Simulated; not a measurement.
# The cost of calculations on LiCu4

The system is a crystal of composition LiCu4. A run at the r²SCAN level (5 atoms, 10×10×10 k mesh) finished in 57 s, on 1 thread of an Arm Neoverse V2. Every run below took under five minutes.

Cell: 5 atoms, space group I4/m, edges of 4.450 Å, angles of 99.8°, 99.8° and 131.2°, 12.07 Å³ per atom. Single points with forces and stress, computed with an electronic-structure code. Settings: a 10×10×10 k mesh; no spin polarisation. Each run used 1 thread of an Arm Neoverse V2.

| Method | Basis | Gap (eV) | Pressure (GPa) | Largest force (eV/Å) | Wall time | Notes |
| --- | --- | --- | --- | --- | --- | --- |
| PBE | PAW, 420 eV | none | 0.0 | 0.001 | 1.9 min | also bands on a path, DOS, Bader charges, populations and fields on a grid |
| r²SCAN | PAW, 500 eV | none | −4.6 | 0.081 | 57 s |  |

No ratio is drawn from the two times, since the runs differ in settings.

The r²SCAN run was launched with `dft run input.yaml --threads 1 --pin off --max-ram 2560MiB --backend cpu --events-out ev --progress --plain --runs-dir out`.

Each time is the wall time of a single run on a shared host, where other jobs can slow it. The times of the program are those of a development build of December 2026. The results hold for the settings shown, and need not be converged.
